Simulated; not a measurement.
# The cost of calculations on CH4FGaSi

CH4FGaSi (SMILES [CH3][Ga]([F])[SiH]) has 8 atoms, and is taken here as neutral and with spin multiplicity 1. A run at the r²SCAN-D4/def2-SVP level (98 basis functions) took 1.9 s, on 2 threads of an Arm Neoverse V1. Every run below took under ten seconds.

Neighbour distances include: Ga–Si 2.43 Å, Ga–F 1.85 Å, Ga–C 2.09 Å, Si–H 1.52 Å. Single points, run with an electronic-structure code. Each run used 2 threads of an Arm Neoverse V1.
- r²SCAN-D4 (def2-SVP, 98 functions; no search from other starts): 1.9 s; energy −2354.12990 hartree
- HF (STO-3G, 41 functions): 0.30 s; energy −2324.17006 hartree

No ratio is drawn from the two times, since the runs differ in settings.

The r²SCAN-D4/def2-SVP run was launched with `dft run input.yaml --threads 2 --pin off --max-ram 4350MiB --events-out events.jsonl --progress --plain --runs-dir runs`.

Times are wall-clock times, each measured once on a shared host, where other jobs can slow it. The program was a development build of December 2026, and later builds may differ in speed. Unless noted, its times include a search for a lower state from other starts. Results belong to these settings; their convergence is not shown here.
